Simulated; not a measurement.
# KCrO3Cl at 2 levels of theory: results, times and hardware

The system is a periodic cell of composition KCrO3Cl. A run at the r²SCAN level (24 atoms, 3×3×3 k mesh) needed 6.5 s, on 6 threads of an AMD EPYC 9R45 (Zen 5). Every run below took under a minute.

Cell: 24 atoms, space group P2_1/c, edges of 7.790, 7.500 and 7.800 Å, angles of 90°, 91.3° and 90°, 18.98 Å³ per atom. Single points with forces and stress, computed with an electronic-structure code. Settings: a 3×3×3 k mesh; no spin polarisation.

| Method | Basis | Gap (eV) | Pressure (GPa) | Largest force (eV/Å) | Wall time | Hardware | Notes |
| --- | --- | --- | --- | --- | --- | --- | --- |
| PBE | PAW, 420 eV | 3.40 | 14.6 | 8.352 | 55 s | 1 thread, Arm Neoverse V2 | also populations and field gradients |
| r²SCAN | PAW (an earlier set), 500 eV | 3.73 | 11.6 | 7.569 | 6.5 s | 6 threads, AMD EPYC 9R45 (Zen 5) |  |

No ratio is drawn from the two times, since the runs differ in hardware and settings. The forces show that the atoms are well away from equilibrium.

The r²SCAN run was launched with `dft run input.yaml --threads 6 --pin off --max-ram 14336MiB --backend cpu --events-out ev --progress --plain --runs-dir out`.

Times are wall-clock times, each measured once on a host shared with other jobs, which makes it rough. The program was a development build of December 2026, and later builds may differ in speed. Gaps are read on the k mesh, which can miss the band edges. The results hold for the settings shown, and need not be converged.
